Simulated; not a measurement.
# What r²SCAN and CCSD(T) cost for NH2SO

NH2SO (SMILES [NH]SO) has 5 atoms, and is taken here as neutral and with spin multiplicity 2. A run at the CCSD(T)/def2-TZVP level (111 basis functions) needed 65 s, on 1 thread of an Arm Neoverse N1. Every run below took under five minutes.

Neighbour distances: S–O 1.66 Å, N–S 1.61 Å, O–H 0.98 Å, N–H 1.03 Å. Single points, computed with an electronic-structure code. Settings: unrestricted. Each run used 1 thread of an Arm Neoverse N1.

| Method | Basis | Energy (hartree) | Correlation energy (hartree) | Dipole (D) | Wall time | Notes |
| --- | --- | --- | --- | --- | --- | --- |
| PBE0 | def2-TZVPD (141 functions) | −529.09839 | – | 1.02 | 9.6 s | also forces |
| CCSD(T) | def2-TZVP (111 functions) | −528.65670 | −0.64895 | – | 65 s | 7 frozen orbitals |

No cost ratio is given, since the runs differ in settings.

Another geometry was used too. Neighbour distances: S–O 1.70 Å, N–S 1.53 Å, O–H 0.96 Å, N–H 1.01 Å. Single point, run with an electronic-structure code. Settings: def2-SVP (56 functions); unrestricted; no search from other starts. r²SCAN-D4 took 3.3 s on 1 thread of an Arm Neoverse N1. Result: energy −528.96534 hartree.

The CCSD(T)/def2-TZVP run was launched with `dft run input.yaml --threads 1 --pin off --max-ram 2610MiB --events-out events.jsonl --progress --plain --runs-dir runs`.

Each time is the wall time of a single run on a host shared with other jobs, which makes it rough. The program was a development build of December 2026, and later builds may differ in speed. Unless noted, its times include a search for a lower state from other starts. The results hold for the settings shown, and need not be converged.
